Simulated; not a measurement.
What HF and r²SCAN cost for GaH2SO2F

GaH2SO2F has 7 atoms, and is taken here as neutral and with spin multiplicity 1. A run at the r²SCAN-D4/def2-SVP level (102 basis functions) needed 5.7 s, on 1 thread of an Intel Xeon at 2.5 GHz (Skylake/Cascade Lake). Every run below took under ten seconds.

Neighbour distances: Ga–S 2.59 Å, Ga–O 2.30 to 2.31 Å, S–F 1.87 Å, S–O 1.47 Å. No bond of normal length joins GaSO2F, H and H, which come within 0.80 Å. Single points, run with an electronic-structure code. Each one ran with 1 thread of an Intel Xeon at 2.5 GHz (Skylake/Cascade Lake).

Method     Basis                     Energy (hartree)  Wall time  Notes
r²SCAN-D4  def2-SVP (102 functions)  −2573.78480       5.7 s      no search from other starts
HF         STO-3G (44 functions)     −2540.58841       4.5 s

No cost ratio is given, since the runs differ in settings.

The r²SCAN-D4/def2-SVP run was launched with:
    dft run input.yaml --threads 1 --pin off --max-ram 2610MiB --events-out events.jsonl --progress --plain --runs-dir runs

Each time is the wall time of a single run on a host shared with other jobs, which makes it rough. The times of the program are those of a development build of December 2026. Unless noted, its times include a search for a lower state from other starts. Results belong to these settings; their convergence is not shown here.
